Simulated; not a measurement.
# The cost of calculations on C4H7BOSi

C4H7BOSi (SMILES OB1C=CC=C1[SiH3]) has 14 atoms, and is taken here as neutral and with spin multiplicity 1. A run at the CCSD(T)/def2-SVP level (137 basis functions) finished in 14 s, on 2 threads of an Intel Xeon 6975P-C (Granite Rapids). Every run below took under a minute.

Neighbour distances include: Si–C 1.86 Å, B–O 1.35 Å, C–C 1.35 to 1.50 Å, B–C 1.59 Å. Single points, computed with an electronic-structure code. Each one ran with 2 threads of an Intel Xeon 6975P-C (Granite Rapids).
- MP2 (def2-TZVPP, 326 functions; 11 frozen orbitals): 12 s; energy −545.23374 hartree, correlation energy −1.07813 hartree
- CCSD(T) (def2-SVP, 137 functions; 11 frozen orbitals): 14 s; energy −544.73959 hartree, correlation energy −0.97325 hartree

No ratio is drawn from the two times, since the runs differ in settings.

Another geometry was used too. Neighbour distances include: Si–C 1.87 Å, B–O 1.33 Å, C–C 1.34 to 1.47 Å, B–C 1.59 Å. Single point, run with an electronic-structure code. Settings: def2-SVP (137 functions); no search from other starts. r²SCAN-D4 took 2.0 s on 2 threads of an Intel Xeon 6975P-C (Granite Rapids). Result: energy −545.75416 hartree, HOMO–LUMO gap 2.56 eV.

The CCSD(T)/def2-SVP run was launched with `dft run input.yaml --threads 2 --pin off --max-ram 5220MiB --events-out events.jsonl --progress --plain --runs-dir runs`.

Times are wall-clock times, each measured once on a shared host, where other jobs can slow it. The times of the program are those of a development build of December 2026. Unless noted, its times include a search for a lower state from other starts. The results hold for the settings shown, and need not be converged.
